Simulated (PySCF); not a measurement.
C7H19NSi at 2 levels of theory: results, times and hardware

C7H19NSi (SMILES CC(C)CC(C)CN[SiH3]) has 28 atoms, and is taken here as neutral and with spin multiplicity 1. An NMR calculation at the B3LYP/pcSseg-1 level (255 basis functions) took 62 s in PySCF, on 1 thread of an Arm Neoverse V1. Every run below took under five minutes.

Neighbour distances include: Si–N 1.73 Å, C–N 1.44 Å, C–C 1.52 to 1.53 Å, Si–H 1.49 to 1.50 Å. NMR calculations, computed with PySCF 2.14.0 (with in-house routines). Settings: pcSseg-1 (255 functions); density fitting. Each run used 1 thread of an Arm Neoverse V1.

Method  Mean C shielding (ppm)  Mean H shielding (ppm)  HOMO–LUMO gap (eV)  Wall time  Notes
B3LYP   145.4                   29.79                   7.00                62 s
PBE0    152.0                   29.68                   7.46                83 s       also field gradients and fields on a grid

No cost ratio is given, since the runs differ in settings.

Each time is the wall time of a single run on a shared host, where other jobs can slow it. Results belong to these settings; their convergence is not shown here.
